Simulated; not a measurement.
# Timings for MoO3: PBE, CCSD(T) and more

MoO3 has 4 atoms, and is taken here as neutral and with spin multiplicity 1. A run at the CCSD(T)/def2-TZVPP level (149 basis functions) finished in 23 s, on 4 threads of an Intel Xeon Platinum 8375C (Ice Lake), building on an earlier run. Every run below took under a minute.

Neighbour distances: Mo–O 1.67 to 1.91 Å, O–O 1.44 Å. Single points, computed with an electronic-structure code. Settings: no search from other starts. Each run used 4 threads of an Intel Xeon Platinum 8375C (Ice Lake).

| Method | Basis | Energy (hartree) | Correlation energy (hartree) | HOMO–LUMO gap (eV) | Dipole (D) | Wall time | Notes |
| --- | --- | --- | --- | --- | --- | --- | --- |
| PBE-D4 | def2-TZVP (133 functions) | −293.73559 | – | 0.23 | – | 0.80 s | core potential; started from an earlier run |
| r²SCAN-D4 | def2-TZVP (133 functions) | −293.83946 | – | 0.67 | 3.53 | 1.7 s | core potential; started from an earlier run; also forces |
| HF | STO-3G (42 functions) | −4157.43687 | – | 10.26 | – | 0.35 s |  |
| BHLYP-D4 | def2-TZVP (133 functions) | −293.64792 | – | 5.15 | – | 2.2 s | core potential; started from an earlier run |
| HSE06-D4 | def2-TZVP (133 functions) | −293.64040 | – | 1.93 | – | 1.1 s | core potential; started from an earlier run |
| PBE0-D4 | def2-TZVP (133 functions) | −293.65001 | – | 2.72 | – | 1.0 s | core potential; started from an earlier run |
| B2PLYP | def2-TZVP (133 functions) | −293.66244 | – | – | – | 2.0 s | 3 frozen orbitals; core potential; started from an earlier run |
| MP2 | def2-TZVP (133 functions) | −293.24413 | −1.15795 | – | – | 1.2 s | 3 frozen orbitals; core potential; started from an earlier run |
| RPA@PBE | def2-TZVP (133 functions) | −293.66761 | −1.67408 | – | – | 3.2 s | 3 frozen orbitals; core potential; started from an earlier run |
| CCSD(T) | def2-TZVPP (149 functions) | −293.35609 | −1.26098 | – | – | 23 s | 3 frozen orbitals; core potential; started from an earlier run |

No ratio to PBE-D4/def2-TZVP is drawn for the higher levels, because of different settings or a start from an earlier run.

The CCSD(T)/def2-TZVPP run was launched with `dft run in.yaml --threads 4 --pin off --events-out ev --progress --plain --max-ram 3916MiB`.

Times are wall-clock times, each measured once on a host shared with other jobs, which makes it rough. The times of the program are those of a development build of December 2026. The results hold for the settings shown, and need not be converged.
